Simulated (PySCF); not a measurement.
Timings for C5H8O: KT2, B3LYP and more

C5H8O (SMILES C=CC(=O)CC) has 14 atoms, and is taken here as neutral and with spin multiplicity 1. An NMR calculation at the B3LYP/pcSseg-1 level (142 basis functions) finished in 12 s in PySCF, on 1 thread of an Arm Neoverse V2. Every run below took under a minute.

Neighbour distances: C–O 1.21 Å, C–C 1.34 to 1.52 Å, C–H 1.09 to 1.10 Å. NMR calculations, run with PySCF 2.14.0 (with in-house routines). Settings: pcSseg-1 (142 functions); density fitting. Hardware for each run: 1 thread of an Arm Neoverse V2.

Method    Mean C shielding (ppm)  Mean H shielding (ppm)  HOMO–LUMO gap (eV)  Wall time
KT2       85.4                    27.92                   3.30                18 s
KT3       85.4                    28.06                   3.29                18 s
B3LYP     73.8                    28.05                   5.22                12 s
PBE0      79.4                    27.89                   5.69                12 s
mPW1PW91  78.5                    27.95                   5.72                12 s

On like hardware and at like settings, PBE0 took about 0.67 times as long as KT2. A ratio under one can come from fewer iterations or a quieter host.

Times are wall-clock times, each measured once on a host shared with other jobs, which makes it rough. The results hold for the settings shown, and need not be converged.
